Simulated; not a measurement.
# How long does r²SCAN take for Zr16TeO31?

The system is a supercell of composition Zr16TeO31. A run at the r²SCAN level (48 atoms, 3×3×3 k mesh) finished in 1.9 min, on 4 threads of an Intel Xeon Platinum 8488C (Sapphire Rapids).

Starting cell: 48 atoms, edges of 8.927 Å, angles of 107.4°, 110.7° and 110.3°, 11.40 Å³ per atom. Relaxation of the atoms, run with an electronic-structure code. Further output: populations and field gradients. Settings: plane waves to 420 eV with PAW; a 3×3×3 k mesh; no spin polarisation. PBE took 4.8 min on 4 threads of an Intel Xeon Platinum 8488C (Sapphire Rapids). Result: gap 2.25 eV.

Cell: 48 atoms, edges of 8.927 Å, angles of 107.4°, 110.7° and 110.3°, 11.40 Å³ per atom. Its atoms' positions may differ from those above. Single point with forces, stress, populations, fields on a grid and field gradients, run with an electronic-structure code. Settings: plane waves to 500 eV with PAW; a 3×3×3 k mesh; no spin polarisation. r²SCAN took 1.9 min on 4 threads of an Intel Xeon Platinum 8488C (Sapphire Rapids). Result: gap 2.62 eV, pressure 7.1 GPa, largest force 0.130 eV/Å.

The r²SCAN run was launched with `dft run input.yaml --threads 4 --pin off --max-ram 8192MiB --backend cpu --events-out ev --progress --plain --runs-dir out`.

Each time is the wall time of a single run on a shared host, where other jobs can slow it. The program was a development build of December 2026, and later builds may differ in speed. Gaps lie between the cell's highest filled and lowest empty level on the k mesh. The results hold for the settings shown, and need not be converged.
